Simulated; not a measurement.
# GeNH5Se at 2 levels of theory: results, times and hardware

GeNH5Se (SMILES [NH2][GeH2][SeH]) has 8 atoms, and is taken here as neutral and with spin multiplicity 3, which need not be its ground state. A run at the PBE0/def2-TZVPD level (193 basis functions) needed 58 s, on 2 threads of an Intel Xeon at 2.5 GHz (Skylake/Cascade Lake). Every run below took under a minute.

Neighbour distances include: Ge–Se 2.36 Å, Ge–N 1.83 Å, Se–H 1.47 Å, Ge–H 1.54 to 1.55 Å. Single point, run with an electronic-structure code. Settings: def2-TZVPD (193 functions); unrestricted. PBE0 took 58 s on 2 threads of an Intel Xeon at 2.5 GHz (Skylake/Cascade Lake). Result: energy −4535.58726 hartree.

Another geometry was used too. Neighbour distances include: Ge–Se 2.32 Å, Ge–N 1.81 Å, Se–H 1.44 Å, Ge–H 1.50 to 1.52 Å. Single point, run with an electronic-structure code. Settings: def2-SVP (103 functions); unrestricted; no search from other starts. r²SCAN-D4 took 8.1 s on 2 threads of an Intel Xeon at 2.5 GHz (Skylake/Cascade Lake). Result: energy −4535.50804 hartree.

The PBE0/def2-TZVPD run was launched with `dft run input.yaml --threads 2 --pin off --max-ram 4350MiB --events-out events.jsonl --progress --plain --runs-dir runs`.

Times are wall-clock times, each measured once on a host shared with other jobs, which makes it rough. The program was a development build of December 2026, and later builds may differ in speed. Unless noted, its times include a search for a lower state from other starts. Results belong to these settings; their convergence is not shown here.
